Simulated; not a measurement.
Timings for C4H4Cl2F2: r²SCAN and PBE0

C4H4Cl2F2 (SMILES FC(F)(Cl)CC=CCl) has 12 atoms, and is taken here as neutral and with spin multiplicity 3, which need not be its ground state. A run at the PBE0/def2-SVPD level (212 basis functions) took 6.9 s, on 4 threads of an Arm Neoverse V2.

Neighbour distances: C–Cl 1.73 to 1.81 Å, C–F 1.34 Å, C–C 1.34 to 1.52 Å, C–H 1.09 to 1.10 Å. Single point, run with an electronic-structure code. Settings: def2-SVPD (212 functions); unrestricted. PBE0 took 6.9 s on 4 threads of an Arm Neoverse V2. Result: energy −1273.56389 hartree.

Another geometry was used too. Neighbour distances: C–Cl 1.72 to 1.79 Å, C–F 1.34 to 1.35 Å, C–C 1.32 to 1.52 Å, C–H 1.08 to 1.09 Å. Single point, run with an electronic-structure code. Settings: def2-SVP (140 functions); unrestricted; no search from other starts. r²SCAN-D4 took 3.3 s on 4 threads of an Arm Neoverse V2. Result: energy −1273.96826 hartree.

The PBE0/def2-SVPD run was launched with:
    dft run input.yaml --threads 4 --pin off --max-ram 7830MiB --events-out events.jsonl --progress --plain --runs-dir runs

Times are wall-clock times, each measured once on a host shared with other jobs, which makes it rough. The program was a development build of December 2026, and later builds may differ in speed. Unless noted, its times include a search for a lower state from other starts. Results belong to these settings; their convergence is not shown here.
